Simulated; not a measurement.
# What HF and r²SCAN cost for MgGaNO

MgGaNO has 4 atoms, and is taken here as neutral and with spin multiplicity 1. A run at the r²SCAN-D4/def2-SVP level (78 basis functions) finished in 1.1 s, on 1 thread of an Intel Xeon 6975P-C (Granite Rapids).

Neighbour distances: Ga–O 1.74 Å, Mg–N 1.84 Å, N–O 1.39 Å. Single points, run with an electronic-structure code. Hardware for each run: 1 thread of an Intel Xeon 6975P-C (Granite Rapids).

| Method | Basis | Energy (hartree) | Wall time | Notes |
| --- | --- | --- | --- | --- |
| r²SCAN-D4 | def2-SVP (78 functions) | −2254.26544 | 1.1 s | no search from other starts |
| HF | STO-3G (37 functions) | −2225.39251 | 0.42 s |  |

No cost ratio is given, since the runs differ in settings.

The r²SCAN-D4/def2-SVP run was launched with `dft run input.yaml --threads 1 --pin off --max-ram 2610MiB --events-out events.jsonl --progress --plain --runs-dir runs`.

Times are wall-clock times, each measured once on a shared host, where other jobs can slow it. The program was a development build of December 2026, and later builds may differ in speed. Unless noted, its times include a search for a lower state from other starts. The results hold for the settings shown, and need not be converged.
